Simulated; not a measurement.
# The cost of calculations on C3H8ClPSi2

C3H8ClPSi2 (SMILES CC#C[SiH](Cl)P[SiH3]) has 15 atoms, and is taken here as neutral and with spin multiplicity 3, which need not be its ground state. A run at the PBE0/def2-SVPD level (223 basis functions) took 19 s, on 4 threads of an Intel Xeon 6975P-C (Granite Rapids). Every run below took under a minute.

Neighbour distances include: Si–Cl 2.08 Å, Si–P 2.25 to 2.27 Å, Si–C 1.82 Å, C–C 1.22 to 1.45 Å. Single point, run with an electronic-structure code. Settings: def2-SVPD (223 functions); unrestricted. PBE0 took 19 s on 4 threads of an Intel Xeon 6975P-C (Granite Rapids). Result: energy −1498.34024 hartree.

Another geometry was used too. Neighbour distances include: Si–Cl 2.03 Å, Si–P 2.23 to 2.24 Å, Si–C 1.85 Å, C–C 1.21 to 1.44 Å. Single point, run with an electronic-structure code. Settings: def2-SVP (154 functions); unrestricted; no search from other starts. r²SCAN-D4 took 4.8 s on 4 threads of an Intel Xeon 6975P-C (Granite Rapids). Result: energy −1498.80893 hartree.

The PBE0/def2-SVPD run was launched with `dft run input.yaml --threads 4 --pin off --max-ram 7830MiB --events-out events.jsonl --progress --plain --runs-dir runs`.

Times are wall-clock times, each measured once on a host shared with other jobs, which makes it rough. The program was a development build of December 2026, and later builds may differ in speed. Unless noted, its times include a search for a lower state from other starts. The results hold for the settings shown, and need not be converged.
